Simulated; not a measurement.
# How long does r²SCAN take for LiPb?

The system is a crystal of composition LiPb. A run at the r²SCAN level (2 atoms, 16×16×10 k mesh) finished in 26 s, on 1 thread of an Intel Xeon 6975P-C (Granite Rapids).

Starting cell: 2 atoms, space group C2/m, edges of 3.369, 3.369 and 5.149 Å, angles of 107.8°, 107.8° and 60.3°, 23.75 Å³ per atom. Relaxation of cell and atoms, computed with an electronic-structure code. Settings: plane waves to 420 eV with PAW; a 16×16×10 k mesh; no spin polarisation. PBE took 70 s on 1 thread of an Intel Xeon 6975P-C (Granite Rapids). Result: relaxed volume 24.08 Å³/atom, no gap.

Another cell: 2 atoms, edges of 3.428, 3.428 and 5.127 Å, angles of 109.6°, 109.6° and 60.1°, 24.08 Å³ per atom. Single point with forces and stress, computed with an electronic-structure code. Settings: plane waves to 500 eV with PAW; a 16×16×10 k mesh; no spin polarisation. r²SCAN took 26 s on 1 thread of an Intel Xeon 6975P-C (Granite Rapids). Result: no gap, pressure −0.7 GPa.

The r²SCAN run was launched with `dft run input.yaml --threads 1 --pin off --max-ram 2560MiB --backend cpu --events-out ev --progress --plain --runs-dir out`.

Times are wall-clock times, each measured once on a host shared with other jobs, which makes it rough. The program was a development build of December 2026, and later builds may differ in speed. The results hold for the settings shown, and need not be converged.
